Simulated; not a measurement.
# C2H7OSi at 8 levels of theory: results, times and hardware

C2H7OSi has 11 atoms, and is taken here with a charge of +1 and with spin multiplicity 1. A run at the CCSD(T)/cc-pVDZ level (95 basis functions) took 32 s, on 1 thread of an Arm Neoverse V2. Every run below took under a minute.

Neighbour distances include: Si–O 1.66 Å, Si–C 1.87 Å, C–C 1.53 Å, Si–H 1.50 Å. Single points, run with an electronic-structure code. Settings: cc-pVDZ (95 functions). Each run used 1 thread of an Arm Neoverse V2.

| Method | Energy (hartree) | Correlation energy (hartree) | HOMO–LUMO gap (eV) | Wall time | Notes |
| --- | --- | --- | --- | --- | --- |
| BLYP | −444.78509 | – | 2.44 | 8.1 s |  |
| PBE | −444.50910 | – | 2.44 | 8.1 s |  |
| r²SCAN | −444.73916 | – | 2.78 | 16 s |  |
| HF | −443.34077 | – | 10.96 | 3.3 s |  |
| B3LYP | −444.87476 | – | 4.10 | 9.3 s |  |
| PBE0 | −444.55209 | – | 4.54 | 9.6 s |  |
| MP2 | −443.90541 | −0.56464 | – | 4.2 s | 8 frozen orbitals |
| CCSD(T) | −443.96954 | −0.62877 | – | 32 s | 8 frozen orbitals |

On like hardware and at like settings, r²SCAN took about 1.9 times as long as PBE, PBE0 about 1.2 times and MP2 about 0.52 times. A ratio under one can come from fewer iterations or a quieter host. No ratio to PBE is drawn for CCSD(T), since the runs differ in settings. MP2 gives 90 % of the correlation energy of CCSD(T).

The CCSD(T) run was launched with `dft run job.yaml --threads 1 --pin off --max-ram 2610MiB --events-out events.jsonl --progress --plain --runs-dir runs`.

Each time is the wall time of a single run on a host shared with other jobs, which makes it rough. The program was a development build of December 2026, and later builds may differ in speed. Unless noted, its times include a search for a lower state from other starts. Results belong to these settings; their convergence is not shown here.
